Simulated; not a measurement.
# Cu3F3: results and run times by method

Cu3F3 has 6 atoms, and is taken here with a charge of +1 and with spin multiplicity 2. A run at the PBE0-D4/def2-TZVP level (228 basis functions) took 26 s, on 4 threads of an Arm Neoverse V1. Every run below took under a minute.

Neighbour distances: Cu–Cu 2.41 Å, Cu–F 1.88 to 1.89 Å. Single points, computed with an electronic-structure code. Settings: def2-TZVP (228 functions); unrestricted; no search from other starts. Hardware for each run: 4 threads of an Arm Neoverse V1.
- PBE-D4 (started from an earlier run): 19 s; energy −5220.08502 hartree
- r²SCAN-D4 (started from an earlier run): 40 s; energy −5220.94006 hartree
- PBE0-D4: 26 s; energy −5220.04655 hartree

No ratio to PBE-D4 is drawn for r²SCAN-D4 or PBE0-D4, because of different settings or a start from an earlier run.

The PBE0-D4 run was launched with `dft run in.yaml --threads 4 --pin off --events-out ev --progress --plain --max-ram 4787MiB`.

Times are wall-clock times, each measured once on a host shared with other jobs, which makes it rough. The times of the program are those of a development build of December 2026. Results belong to these settings; their convergence is not shown here.
